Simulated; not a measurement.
# How long does r²SCAN take for Na2Zn2S3?

The system is a crystal of composition Na2Zn2S3. A run at the r²SCAN level (14 atoms, 5×4×5 k mesh) needed 2.1 min, on 1 thread of an Arm Neoverse V2. Every run below took under five minutes.

Cell: 14 atoms, space group P2_1/c, edges of 7.019, 7.070 and 7.042 Å, angles of 90°, 118.1° and 90°, 22.02 Å³ per atom. Single points with forces, stress, populations and field gradients, run with an electronic-structure code. Settings: a 5×4×5 k mesh; no spin polarisation. Each run used 1 thread of an Arm Neoverse V2.
- PBE (plane waves to 420 eV with PAW; also fields on a grid): 73 s; gap 2.04 eV, pressure −0.1 GPa, largest force 0.029 eV/Å
- r²SCAN (plane waves to 500 eV with PAW): 2.1 min; gap 2.59 eV, pressure −1.5 GPa, largest force 0.073 eV/Å

No ratio is drawn from the two times, since the runs differ in settings.

The r²SCAN run was launched with `dft run input.yaml --threads 1 --pin off --max-ram 2560MiB --backend cpu --events-out ev --progress --plain --runs-dir out`.

Each time is the wall time of a single run on a shared host, where other jobs can slow it. The times of the program are those of a development build of December 2026. Gaps are read on the k mesh, which can miss the band edges. The results hold for the settings shown, and need not be converged.
